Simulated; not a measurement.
# SiN3H6: results and run times by method

SiN3H6 (SMILES N.[NH3+][N+]#[Si-]) has 10 atoms, and is taken here with a charge of +1 and with spin multiplicity 1. A run at the r²SCAN-D4/def2-SVP level (90 basis functions) finished in 3.9 s, on 1 thread of an Intel Xeon at 2.5 GHz (Skylake/Cascade Lake).

Neighbour distances: Si–N 1.61 Å, N–N 1.42 Å, N–H 1.01 to 1.03 Å. No bond of normal length joins SiN2H3 and NH3, which come within 2.48 Å. Single points, run with an electronic-structure code. Each one ran with 1 thread of an Intel Xeon at 2.5 GHz (Skylake/Cascade Lake).
- r²SCAN-D4 (def2-SVP, 90 functions; no search from other starts): 3.9 s; energy −456.72322 hartree
- HF (STO-3G, 30 functions): 0.43 s; energy −450.06464 hartree

No cost ratio is given, since the runs differ in settings.

The r²SCAN-D4/def2-SVP run was launched with `dft run input.yaml --threads 1 --pin off --max-ram 2610MiB --events-out events.jsonl --progress --plain --runs-dir runs`.

Each time is the wall time of a single run on a shared host, where other jobs can slow it. The program was a development build of December 2026, and later builds may differ in speed. Unless noted, its times include a search for a lower state from other starts. The results hold for the settings shown, and need not be converged.
